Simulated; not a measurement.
# What PBE and HSE06 cost for LiNbSe2

The system is a crystal of composition LiNbSe2. A run at the HSE06 level (8 atoms, 6×6×2 k mesh) took 2.7 min, on 4 threads of an Arm Neoverse V1. Every run below took under five minutes.

Cell: 8 atoms, space group P6_3/mmc, edges of 3.524, 3.524 and 13.557 Å, angles of 90°, 90° and 120°, 18.22 Å³ per atom. Single points with forces, stress and bands on a path, computed with an electronic-structure code. Settings: no spin polarisation. Each run used 4 threads of an Arm Neoverse V1.

| Method | Basis | k mesh | Gap (eV) | Pressure (GPa) | Largest force (eV/Å) | Wall time | Notes |
| --- | --- | --- | --- | --- | --- | --- | --- |
| PBE | PAW, 420 eV | 12×12×2 | 0.61 | 0.7 | 0.091 | 9.9 s |  |
| r²SCAN | PAW, 500 eV | 12×12×2 | 0.75 | 0.0 | 0.000 | 16 s | also fields on a grid |
| HSE06 | PAW, 420 eV | 6×6×2 | 1.03 | −2.2 | 0.208 | 2.7 min | also fields on a grid |
| PBE0 | PAW, 420 eV | 6×6×2 | 1.66 | −2.2 | 0.195 | 2.7 min | also fields on a grid |

No ratio to PBE is drawn for r²SCAN, HSE06 or PBE0, since the runs differ in settings.

Starting cell: 8 atoms, space group P6_3/mmc, edges of 3.529, 3.529 and 13.608 Å, angles of 90°, 90° and 120°, 18.35 Å³ per atom. Relaxation of cell and atoms, run with an electronic-structure code. Further output: fields on a grid. Settings: plane waves to 500 eV with PAW; a 12×12×2 k mesh; no spin polarisation. r²SCAN took 60 s on 4 threads of an Arm Neoverse V1. Result: relaxed volume 18.22 Å³/atom, gap 0.75 eV.

The HSE06 run was launched with `dft run input.yaml --threads 4 --pin off --max-ram 5529MiB --backend cpu --events-out ev --progress --plain --runs-dir out`.

Each time is the wall time of a single run on a shared host, where other jobs can slow it. The program was a development build of December 2026, and later builds may differ in speed. Gaps are read on the k mesh, which can miss the band edges. The results hold for the settings shown, and need not be converged.
